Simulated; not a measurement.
What r²SCAN and PBE0 cost for C6H13F

C6H13F (SMILES CC(C)C(C)(C)F) has 20 atoms, and is taken here as neutral and with spin multiplicity 3, which need not be its ground state. A run at the PBE0/def2-SVPD level (247 basis functions) finished in 42 s, on 4 threads of an Arm Neoverse V1. Every run below took under a minute.

Neighbour distances: C–F 1.40 Å, C–C 1.52 to 1.54 Å, C–H 1.10 to 1.11 Å. Single point, run with an electronic-structure code. Settings: def2-SVPD (247 functions); unrestricted. PBE0 took 42 s on 4 threads of an Arm Neoverse V1. Result: energy −335.40731 hartree.

Another geometry was used too. Neighbour distances: C–F 1.40 Å, C–C 1.52 to 1.54 Å, C–H 1.09 to 1.10 Å. Single point, run with an electronic-structure code. Settings: def2-SVP (163 functions); unrestricted; no search from other starts. r²SCAN-D4 took 6.3 s on 4 threads of an Arm Neoverse V1. Result: energy −335.56153 hartree.

The PBE0/def2-SVPD run was launched with:
    dft run input.yaml --threads 4 --pin off --max-ram 7830MiB --events-out events.jsonl --progress --plain --runs-dir runs

Each time is the wall time of a single run on a host shared with other jobs, which makes it rough. The program was a development build of December 2026, and later builds may differ in speed. Unless noted, its times include a search for a lower state from other starts. The results hold for the settings shown, and need not be converged.
